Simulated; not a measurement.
# Timings for CH2F2Si2: HF and r²SCAN

CH2F2Si2 (SMILES F[SiH](F)C#[SiH]) has 7 atoms, and is taken here as neutral and with spin multiplicity 1. A run at the r²SCAN-D4/def2-SVP level (88 basis functions) took 1.1 s, on 1 thread of an AMD EPYC 9R45 (Zen 5). Every run below took under ten seconds.

Neighbour distances: Si–F 1.61 to 1.62 Å, Si–C 1.71 to 1.85 Å, Si–H 1.45 to 1.46 Å. Single points, run with an electronic-structure code. Hardware for each run: 1 thread of an AMD EPYC 9R45 (Zen 5).

| Method | Basis | Energy (hartree) | HOMO–LUMO gap (eV) | Wall time | Notes |
| --- | --- | --- | --- | --- | --- |
| r²SCAN-D4 | def2-SVP (88 functions) | −817.42673 | 3.40 | 1.1 s | no search from other starts |
| HF | STO-3G (35 functions) | −805.64641 | – | 0.14 s |  |

No ratio is drawn from the two times, since the runs differ in settings.

The r²SCAN-D4/def2-SVP run was launched with `dft run input.yaml --threads 1 --pin off --max-ram 2610MiB --events-out events.jsonl --progress --plain --runs-dir runs`.

Each time is the wall time of a single run on a shared host, where other jobs can slow it. The program was a development build of December 2026, and later builds may differ in speed. Unless noted, its times include a search for a lower state from other starts. The results hold for the settings shown, and need not be converged.
